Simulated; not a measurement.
# Timings for Ge4H9Cl: PBE, CCSD(T) and more

Ge4H9Cl has 14 atoms, and is taken here as neutral and with spin multiplicity 1. A run at the CCSD(T)/def2-TZVPP level (360 basis functions) needed 31 s, on one NVIDIA H100 GPU and 4 threads of an AMD EPYC 7R13 (Zen 3). Every run below took under a minute.

Neighbour distances: Ge–Ge 2.43 Å, Ge–Cl 2.19 Å, Ge–H 1.54 Å. The geometry need not be a minimum. Single points, run with an electronic-structure code. Hardware for each run: one NVIDIA H100 GPU and 4 threads of an AMD EPYC 7R13 (Zen 3).

| Method | Basis | Energy (hartree) | Correlation energy (hartree) | HOMO–LUMO gap (eV) | Wall time | Notes |
| --- | --- | --- | --- | --- | --- | --- |
| LDA | def2-TZVPP (360 functions) | −8759.50629 | – | – | 1.8 s |  |
| PBE-D4 | def2-TZVPP (360 functions) | −8772.25018 | – | – | 1.6 s |  |
| B97M-V | def2-TZVPP (360 functions) | −8772.04095 | – | – | 2.4 s |  |
| r²SCAN-D4 | def2-TZVPP (360 functions) | −8773.64296 | – | – | 1.8 s |  |
| B3LYP-D4 | def2-TZVPP (360 functions) | −8773.93851 | – | – | 2.3 s |  |
| PBE0-D4 | def2-TZVPP (360 functions) | −8772.51513 | – | 6.70 | 6.0 s |  |
| ωB97M-V | def2-TZVPP (360 functions) | −8773.18630 | – | – | 8.0 s |  |
| B2PLYP | def2-TZVPP (360 functions) | −8772.08766 | – | – | 6.5 s | 41 frozen orbitals |
| MP2 | def2-QZVPP (696 functions) | −8768.77888 | −2.31252 | – | 13 s | 41 frozen orbitals |
| RPA@PBE | def2-TZVPP (360 functions) | −8768.16667 | −2.00643 | – | 5.5 s | 41 frozen orbitals |
| CCSD(T) | def2-TZVPP (360 functions) | −8767.62321 | −1.33750 | – | 31 s | 41 frozen orbitals |

No ratio to PBE-D4/def2-TZVPP is drawn for the higher levels, because of different settings or a GPU on a shared host.

The CCSD(T)/def2-TZVPP run was launched with `dft run in.yaml --threads 4 --pin off --events-out ev --progress --plain --max-ram 41984MiB --backend cuda --devices 0, --max-vram 37GiB`.

Each time is the wall time of a single run on a host shared with other jobs, which makes it rough. Other jobs may have used the GPU too. The times of the program are those of a development build of December 2026. Unless noted, its times include a search for a lower state from other starts. Results belong to these settings; their convergence is not shown here.
